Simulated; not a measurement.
# What PBE and CCSD(T) cost for SnSi3

SnSi3 has 4 atoms, and is taken here with a charge of −1 and with spin multiplicity 2. A run at the CCSD(T)/def2-TZVPPD level (200 basis functions) finished in 16 min, on 4 threads of an Arm Neoverse N1, building on an earlier run.

Neighbour distances: Sn–Si 2.43 to 2.59 Å, Si–Si 2.26 Å. Single points, computed with an electronic-structure code. Settings: unrestricted; no search from other starts; core potential; started from an earlier run. Each one ran with 4 threads of an Arm Neoverse N1.
- PBE-D4 (def2-TZVPD, 185 functions; also forces): 7.0 s; energy −1082.36821 hartree
- revPBE-D4 (def2-TZVPD, 185 functions): 6.0 s; energy −1082.68263 hartree
- r²SCAN-D4 (def2-TZVPD, 185 functions): 18 s; energy −1082.78990 hartree
- LC-ωPBE (def2-TZVPD, 185 functions): 19 s; energy −1082.47397 hartree
- PBE0-D4 (def2-TZVPD, 185 functions): 14 s; energy −1082.43552 hartree
- CCSD(T) (def2-TZVPPD, 200 functions; 19 frozen orbitals): 16 min; energy −1080.79606 hartree, correlation energy −0.67768 hartree

No ratio to PBE-D4/def2-TZVPD is drawn for the higher levels, since the runs differ in settings. ⟨S²⟩ of the unrestricted determinant reaches 1.64, against 0.75 for a pure spin state. The T1 diagnostic reaches 0.047, so coupled cluster is less dependable here than usual.

The CCSD(T)/def2-TZVPPD run was launched with `dft run in.yaml --threads 4 --pin off --events-out ev --progress --plain --max-ram 4787MiB`.

Each time is the wall time of a single run on a shared host, where other jobs can slow it. The program was a development build of December 2026, and later builds may differ in speed. Results belong to these settings; their convergence is not shown here.
